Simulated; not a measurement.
How long does r²SCAN take for Hf3Si?

The system is a crystal of composition Hf3Si. A run at the r²SCAN level (4 atoms, 8×8×8 k mesh) took 5.5 s, on 2 threads of an Intel Xeon Platinum 8488C (Sapphire Rapids).

Cell: 4 atoms, space group Pm-3m, edges of 4.274 Å, angles of 90°, 19.52 Å³ per atom. Single points with forces, stress and populations, computed with an electronic-structure code. Settings: an 8×8×8 k mesh; no spin polarisation. Each run used 2 threads of an Intel Xeon Platinum 8488C (Sapphire Rapids).

Method  Basis        Gap (eV)  Pressure (GPa)  Wall time  Notes
LDA     PAW, 420 eV  none      −8.3            2.8 s
PBEsol  PAW, 420 eV  none      −4.6            2.6 s
r²SCAN  PAW, 500 eV  none      −1.7            5.5 s      also fields on a grid

No ratio to LDA is drawn for r²SCAN, since the runs differ in settings.

The r²SCAN run was launched with:
    dft run input.yaml --threads 2 --pin off --max-ram 2662MiB --backend cpu --events-out ev --progress --plain --runs-dir out

Times are wall-clock times, each measured once on a host shared with other jobs, which makes it rough. The program was a development build of December 2026, and later builds may differ in speed. Results belong to these settings; their convergence is not shown here.
